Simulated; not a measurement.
# How long does r²SCAN take for Nb2O3?

The system is a crystal of composition Nb2O3. A run at the r²SCAN level (5 atoms, 10×10×6 k mesh) finished in 68 s, on 1 thread of an Intel Xeon Platinum 8375C (Ice Lake). Every run below took under five minutes.

Cell: 5 atoms, space group P-4m2, edges of 2.960, 2.960 and 6.106 Å, angles of 90°, 10.70 Å³ per atom. Single points with forces, stress and populations, computed with an electronic-structure code. Settings: a 10×10×6 k mesh; spin-polarised. Each one ran with 1 thread of an Intel Xeon Platinum 8375C (Ice Lake).

| Method | Basis | Gap (eV) | Pressure (GPa) | Largest force (eV/Å) | Net moment (μB) | Wall time | Notes |
| --- | --- | --- | --- | --- | --- | --- | --- |
| PBE | PAW, 420 eV | none | 0.0 | 0.001 | 0.82 | 97 s | also bands on a path, DOS, Bader charges and fields on a grid |
| r²SCAN | PAW, 500 eV | none | −3.8 | 0.209 | 1.22 | 68 s |  |

No ratio is drawn from the two times, since the runs differ in settings.

The r²SCAN run was launched with `dft run input.yaml --threads 1 --pin off --max-ram 2560MiB --backend cpu --events-out ev --progress --plain --runs-dir out`.

Times are wall-clock times, each measured once on a host shared with other jobs, which makes it rough. The times of the program are those of a development build of December 2026. With spin, its times can include a search for a lower state. Some runs may not have reached the lowest state. The results hold for the settings shown, and need not be converged.
